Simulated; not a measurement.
# GaBH3F: results and run times by method

GaBH3F (SMILES [BH2][GaH][F]) has 6 atoms, and is taken here as neutral and with spin multiplicity 1. A run at the CCSD(T)/def2-TZVPP level (152 basis functions) needed 24 s, on 2 threads of an Arm Neoverse V2.

Neighbour distances: Ga–F 1.77 Å, Ga–B 2.08 Å, Ga–H 1.56 Å, B–H 1.20 Å. Single points, computed with an electronic-structure code. Each one ran with 2 threads of an Arm Neoverse V2.

| Method | Basis | Energy (hartree) | Correlation energy (hartree) | HOMO–LUMO gap (eV) | Dipole (D) | Wall time | Notes |
| --- | --- | --- | --- | --- | --- | --- | --- |
| BLYP-D4 | def2-TZVPP (152 functions) | −2051.44855 | – | 3.06 | – | 1.3 s |  |
| revPBE-D4 | def2-TZVPP (152 functions) | −2051.21968 | – | 3.07 | – | 1.2 s |  |
| B97M-V | def2-TZVPP (152 functions) | −2051.00089 | – | 3.64 | – | 6.5 s |  |
| r²SCAN-D4 | def2-TZVPP (152 functions) | −2051.32246 | – | 3.66 | 2.52 | 3.0 s | also forces |
| CAM-B3LYP-D4 | def2-TZVPP (152 functions) | −2051.47668 | – | 7.75 | – | 1.9 s |  |
| HSE06-D4 | def2-TZVPP (152 functions) | −2050.99916 | – | 4.49 | – | 2.1 s |  |
| PBE0-D4 | def2-TZVPP (152 functions) | −2051.00626 | – | 5.28 | – | 1.5 s |  |
| PBE-QIDH | def2-TZVPP (152 functions) | −2050.65180 | – | – | – | 2.9 s | 11 frozen orbitals |
| MP2 | def2-QZVPP (293 functions) | −2050.07449 | −0.85489 | – | – | 10 s | 11 frozen orbitals |
| RPA@PBE | def2-TZVPP (152 functions) | −2050.04997 | −0.93178 | – | – | 3.0 s | 11 frozen orbitals |
| CCSD(T) | def2-TZVPP (152 functions) | −2049.78633 | −0.61351 | – | – | 24 s | 11 frozen orbitals |

With matching settings and hardware, PBE-QIDH/def2-TZVPP took about 2.2 times as long as BLYP-D4/def2-TZVPP, RPA@PBE/def2-TZVPP about 2.3 times and CCSD(T)/def2-TZVPP about 18 times. No ratio to BLYP-D4/def2-TZVPP is drawn for r²SCAN-D4/def2-TZVPP or MP2/def2-QZVPP, since the runs differ in settings.

The CCSD(T)/def2-TZVPP run was launched with `dft run in.yaml --threads 2 --pin off --events-out ev --progress --plain --max-ram 4352MiB`.

Each time is the wall time of a single run on a host shared with other jobs, which makes it rough. The times of the program are those of a development build of December 2026. Unless noted, its times include a search for a lower state from other starts. The results hold for the settings shown, and need not be converged.
